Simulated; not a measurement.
# The cost of calculations on Mg4H3

Mg4H3 has 7 atoms, and is taken here as neutral and with spin multiplicity 2. A run at the CCSD(T)/def2-SVP level (87 basis functions) finished in 27 s, on 4 threads of an Arm Neoverse V2, building on an earlier run.

Neighbour distances: Mg–Mg 2.88 to 3.49 Å, Mg–H 1.73 to 1.94 Å. Single points, computed with an electronic-structure code. Settings: unrestricted; no search from other starts; started from an earlier run. Each one ran with 4 threads of an Arm Neoverse V2.

| Method | Basis | Energy (hartree) | Correlation energy (hartree) | Dipole (D) | Wall time | Notes |
| --- | --- | --- | --- | --- | --- | --- |
| PBE-D4 | def2-TZVP (146 functions) | −801.55514 | – | 2.37 | 2.7 s | also forces |
| B97M-V | def2-TZVP (146 functions) | −801.89498 | – | – | 8.5 s |  |
| r²SCAN-D4 | def2-TZVP (146 functions) | −801.93890 | – | – | 7.0 s |  |
| PBE0-D4 | def2-TZVP (146 functions) | −801.63209 | – | – | 3.5 s |  |
| ωB97X-V | def2-TZVP (146 functions) | −801.90102 | – | – | 10 s |  |
| CCSD(T) | def2-SVP (87 functions) | −800.04727 | −0.19992 | – | 27 s | 4 frozen orbitals |

No ratio to PBE-D4/def2-TZVP is drawn for the higher levels, since the runs differ in settings. ⟨S²⟩ of the unrestricted determinant reaches 1.09, against 0.75 for a pure spin state.

The CCSD(T)/def2-SVP run was launched with `dft run in.yaml --threads 4 --pin off --events-out ev --progress --plain --max-ram 3916MiB`.

Times are wall-clock times, each measured once on a host shared with other jobs, which makes it rough. The program was a development build of December 2026, and later builds may differ in speed. The results hold for the settings shown, and need not be converged.
